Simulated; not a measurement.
# C12H24Cl3MnO3: results and run times by method

C12H24Cl3MnO3 has 43 atoms, and is taken here with a charge of +1 and with spin multiplicity 6, which need not be its ground state. A run at the PBE0-D4/def2-TZVP level (765 basis functions) finished in 20 s, on one NVIDIA H100 GPU and 2 threads of an AMD EPYC 7R13 (Zen 3). Every run below took under a minute.

Neighbour distances include: Mn–Cl 2.23 to 2.29 Å, Mn–O 2.07 to 2.35 Å, C–O 1.44 to 1.46 Å, C–C 1.52 to 1.55 Å. Single points, run with an electronic-structure code. Settings: def2-TZVP (765 functions); unrestricted; no search from other starts; density fitting. Each run used one NVIDIA H100 GPU and 2 threads of an AMD EPYC 7R13 (Zen 3).
- PBE-D4 (started from an earlier run): 13 s; energy −3227.54885 hartree
- r²SCAN-D4 (started from an earlier run): 18 s; energy −3228.69805 hartree
- PBE0-D4: 20 s; energy −3227.71289 hartree

No ratio to PBE-D4 is drawn for r²SCAN-D4 or PBE0-D4, because of different settings or a start from an earlier run. A busy host probably lengthened the run of r²SCAN-D4.

The PBE0-D4 run was launched with `dft run in.yaml --threads 2 --pin off --events-out ev --progress --plain --max-ram 22528MiB --backend cuda --devices 0, --max-vram 18GiB`.

Times are wall-clock times, each measured once on a shared host, where other jobs can slow it. Other jobs may have used the GPU too. The times of the program are those of a development build of December 2026. Results belong to these settings; their convergence is not shown here.
